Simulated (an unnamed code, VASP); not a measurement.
# BAsTe4: results and run times by method

The system is a crystal of composition BAsTe4. A relaxation of cell and atoms at the r²SCAN+rVV10 level (6 atoms, 6×6×6 k mesh) took 72 min in VASP, with 1 MPI rank on an AMD EPYC (Zen 5).

Starting cell: 6 atoms, space group P-6m2, edges of 6.354, 6.354 and 4.901 Å, angles of 90°, 90° and 120°, 28.56 Å³ per atom. Relaxation of cell and atoms, computed with VASP 6.6.1. Settings: plane waves to 550 eV with PAW (As, B, Te); a 6×6×6 k mesh; no spin polarisation. r²SCAN+rVV10 took 72 min with 1 MPI rank on an AMD EPYC (Zen 5). Result: relaxed volume 29.47 Å³/atom, no gap.

The time of r²SCAN+rVV10 includes a first relaxation with PBE, which took 7.6 min.

Starting cell: 6 atoms, space group P-6m2, edges of 6.598, 6.598 and 5.240 Å, angles of 90°, 90° and 120°, 32.93 Å³ per atom. Relaxation of cell and atoms, computed with the unnamed code. Settings: plane waves to 420 eV with PAW; a 6×6×4 k mesh; no spin polarisation; PBEsol. Result: relaxed volume 28.56 Å³/atom, no gap.

Each step of the r²SCAN+rVV10 run was launched with `mpirun -np 1 vasp_std > vasp.out`.

Each time is the wall time of a single run on a host shared with other jobs, which makes it rough. The unnamed code was a development build of December 2026. The results hold for the settings shown, and need not be converged.
